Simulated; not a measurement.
# Timings for H4SO: PBE, CCSD(T) and more

H4SO (SMILES O.S) has 6 atoms, and is taken here as neutral and with spin multiplicity 1. A run at the CCSD(T)/def2-TZVPPD level (159 basis functions) needed 21 s, on 2 threads of an Arm Neoverse N1.

Neighbour distances: S–H 1.34 to 1.35 Å, O–H 0.96 Å. No bond of normal length joins H2O and H2S, which come within 2.12 Å. Single points, run with an electronic-structure code. Each run used 2 threads of an Arm Neoverse N1.

| Method | Basis | Energy (hartree) | Correlation energy (hartree) | HOMO–LUMO gap (eV) | Wall time | Notes |
| --- | --- | --- | --- | --- | --- | --- |
| PBE-D4 | def2-TZVPPD (159 functions) | −475.61830 | – | – | 2.2 s |  |
| revPBE-D4 | def2-TZVPPD (159 functions) | −475.78569 | – | – | 1.6 s |  |
| B97M-V | def2-TZVPPD (159 functions) | −475.74641 | – | – | 7.0 s |  |
| r²SCAN-D4 | def2-TZVPPD (159 functions) | −475.80505 | – | – | 3.5 s |  |
| HF | STO-3G (18 functions) | −469.27669 | – | – | 0.10 s |  |
| HSE06-D4 | def2-TZVPPD (159 functions) | −475.64062 | – | – | 2.7 s |  |
| PBE0-D4 | def2-TZVPPD (159 functions) | −475.65198 | – | 6.69 | 2.1 s |  |
| ωB97M-V | def2-TZVPPD (159 functions) | −475.81511 | – | – | 7.5 s |  |
| B2PLYP | def2-TZVPPD (159 functions) | −475.69621 | – | – | 4.0 s | 6 frozen orbitals |
| MP2 | def2-QZVPPD (277 functions) | −475.28156 | −0.49376 | – | 9.0 s | 6 frozen orbitals |
| CCSD(T) | def2-TZVPPD (159 functions) | −475.27803 | −0.50445 | – | 21 s | 6 frozen orbitals |

On like hardware and at like settings, ωB97M-V/def2-TZVPPD took about 3.5 times as long as PBE-D4/def2-TZVPPD, B2PLYP/def2-TZVPPD about 1.9 times and CCSD(T)/def2-TZVPPD about 9.7 times. No ratio to PBE-D4/def2-TZVPPD is drawn for MP2/def2-QZVPPD, since the runs differ in settings.

The CCSD(T)/def2-TZVPPD run was launched with `dft run in.yaml --threads 2 --pin off --events-out ev --progress --plain --max-ram 5222MiB`.

Times are wall-clock times, each measured once on a host shared with other jobs, which makes it rough. The times of the program are those of a development build of December 2026. Unless noted, its times include a search for a lower state from other starts. Results belong to these settings; their convergence is not shown here.
